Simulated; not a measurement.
# The cost of calculations on Zr27C3H6O55

The system is a slab of composition Zr27C3H6O55. A run at the HSE06-D3(BJ) level (91 atoms, 1×1×1 k mesh) needed 13 s, on one NVIDIA H100 GPU and 4 threads of an AMD EPYC 7R13 (Zen 3). Every run below took under a minute.

Cell: 91 atoms, edges of 10.798, 10.798 and 22.847 Å, angles of 90°, 90° and 60°. Single points, run with an electronic-structure code. Settings: a 1×1×1 k mesh; no spin polarisation. Hardware for each run: one NVIDIA H100 GPU and 4 threads of an AMD EPYC 7R13 (Zen 3).

| Method | Basis | Gap (eV) | Largest force (eV/Å) | Wall time | Notes |
| --- | --- | --- | --- | --- | --- |
| PBE | PAW, 420 eV | 3.28 | 0.663 | 6.7 s | also forces |
| r²SCAN | PAW, 500 eV | 3.79 | 0.652 | 4.0 s | also forces |
| HSE06-D3(BJ) | PAW, 420 eV | 4.96 | – | 13 s |  |

No ratio to PBE is drawn for r²SCAN or HSE06-D3(BJ), since the runs differ in settings. From PBE to HSE06-D3(BJ) the gap goes from 3.28 to 4.96 eV. The forces show that the atoms are well away from equilibrium.

Each time is the wall time of a single run on a shared host, where other jobs can slow it. Other jobs may have used the GPU too. The times of the program are those of a development build of December 2026. Gaps lie between the cell's highest filled and lowest empty level on the k mesh. Results belong to these settings; their convergence is not shown here.
